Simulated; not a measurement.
# The cost of calculations on C4H5B2Cl

C4H5B2Cl (SMILES BC1=CBC=C1Cl) has 12 atoms, and is taken here as neutral and with spin multiplicity 1. A run at the r²SCAN-D4/def2-SVP level (127 basis functions) finished in 2.2 s, on 2 threads of an Intel Xeon 6975P-C (Granite Rapids). Every run below took under ten seconds.

Neighbour distances include: C–Cl 1.70 Å, C–C 1.34 to 1.51 Å, B–C 1.54 to 1.59 Å, C–H 1.08 Å. Single points, computed with an electronic-structure code. Each run used 2 threads of an Intel Xeon 6975P-C (Granite Rapids).

| Method | Basis | Energy (hartree) | HOMO–LUMO gap (eV) | Wall time | Notes |
| --- | --- | --- | --- | --- | --- |
| r²SCAN-D4 | def2-SVP (127 functions) | −664.79656 | 1.79 | 2.2 s | no search from other starts |
| HF | STO-3G (44 functions) | −655.77519 | – | 0.26 s |  |

No cost ratio is given, since the runs differ in settings.

The r²SCAN-D4/def2-SVP run was launched with `dft run input.yaml --threads 2 --pin off --max-ram 5220MiB --events-out events.jsonl --progress --plain --runs-dir runs`.

Each time is the wall time of a single run on a host shared with other jobs, which makes it rough. The times of the program are those of a development build of December 2026. Unless noted, its times include a search for a lower state from other starts. Results belong to these settings; their convergence is not shown here.
